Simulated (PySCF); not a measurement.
# The cost of calculations on Si4H9O5

Si4H9O5 (SMILES [OH2+][SiH]1O[SiH2]O[SiH2]O[SiH2]O1) has 18 atoms, and is taken here with a charge of +1 and with spin multiplicity 1. An NMR calculation at the PBE0/pcSseg-1 level (226 basis functions) took 64 s in PySCF, on 1 thread of an Arm Neoverse V1.

Neighbour distances: Si–O 1.58 to 1.85 Å, Si–H 1.44 to 1.45 Å, O–H 0.97 Å. NMR calculations, run with PySCF 2.14.0 (with in-house routines). Settings: density fitting. Each run used 1 thread of an Arm Neoverse V1.

| Method | Basis | Mean H shielding (ppm) | HOMO–LUMO gap (eV) | Wall time | Notes |
| --- | --- | --- | --- | --- | --- |
| LC-ωPBE | pcSseg-0 (115 functions) | 27.55 | 13.37 | 23 s | continuum solvent, cyclohexane |
| PBE0 | pcSseg-1 (226 functions) | 26.30 | 7.45 | 64 s | also field gradients and fields on a grid |

No ratio is drawn from the two times, since the runs differ in settings.

Each time is the wall time of a single run on a host shared with other jobs, which makes it rough. Results belong to these settings; their convergence is not shown here.
